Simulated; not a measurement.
# ZnSn2N2: results and run times by method

The system is a crystal of composition ZnSn2N2. A run at the r²SCAN level (10 atoms, 8×8×8 k mesh) took 58 s, on 1 thread of an Intel Xeon 6975P-C (Granite Rapids). Every run below took under five minutes.

Cell: 10 atoms, space group Ibam, edges of 6.419 Å, angles of 122°, 83.8° and 125.3°, 17.53 Å³ per atom. Single points with forces and stress, run with an electronic-structure code. Settings: an 8×8×8 k mesh; no spin polarisation. Each run used 1 thread of an Intel Xeon 6975P-C (Granite Rapids).

| Method | Basis | Gap (eV) | Pressure (GPa) | Largest force (eV/Å) | Wall time | Notes |
| --- | --- | --- | --- | --- | --- | --- |
| PBE | PAW, 420 eV | none | 0.0 | 0.004 | 3.5 min | also bands on a path, DOS, Bader charges, populations and fields on a grid |
| r²SCAN | PAW, 500 eV | none | −3.4 | 0.188 | 58 s |  |

No ratio is drawn from the two times, since the runs differ in settings.

The r²SCAN run was launched with `dft run input.yaml --threads 1 --pin off --max-ram 2560MiB --backend cpu --events-out ev --progress --plain --runs-dir out`.

Times are wall-clock times, each measured once on a host shared with other jobs, which makes it rough. The program was a development build of December 2026, and later builds may differ in speed. Results belong to these settings; their convergence is not shown here.
